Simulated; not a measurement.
# La5 at 4 levels of theory: results, times and hardware

La5 has 5 atoms, and is taken here with a charge of −1 and with spin multiplicity 3, which need not be its ground state. A run at the MP2/def2-TZVPD level (215 basis functions) needed 28 s, on 4 threads of an Arm Neoverse V2, building on an earlier run.

Neighbour distances: La–La 3.39 to 3.67 Å. Single points, run with an electronic-structure code. Settings: def2-TZVPD (215 functions); unrestricted; no search from other starts; core potential; started from an earlier run. Hardware for each run: 4 threads of an Arm Neoverse V2.

| Method | Energy (hartree) | Correlation energy (hartree) | Wall time | Notes |
| --- | --- | --- | --- | --- |
| PBE-D4 | −157.92129 | – | 62 s |  |
| HSE06-D4 | −157.77379 | – | 61 s |  |
| PBE0-D4 | −157.77163 | – | 70 s |  |
| MP2 | −156.64986 | −1.09600 | 28 s | no frozen orbitals |

No ratio to PBE-D4 is drawn for HSE06-D4, PBE0-D4 or MP2, because of a start from an earlier run. ⟨S²⟩ of the unrestricted determinant reaches 6.32, against 2.00 for a pure spin state.

The MP2 run was launched with `dft run in.yaml --threads 4 --pin off --events-out ev --progress --plain --max-ram 4787MiB`.

Times are wall-clock times, each measured once on a shared host, where other jobs can slow it. The times of the program are those of a development build of December 2026. Results belong to these settings; their convergence is not shown here.
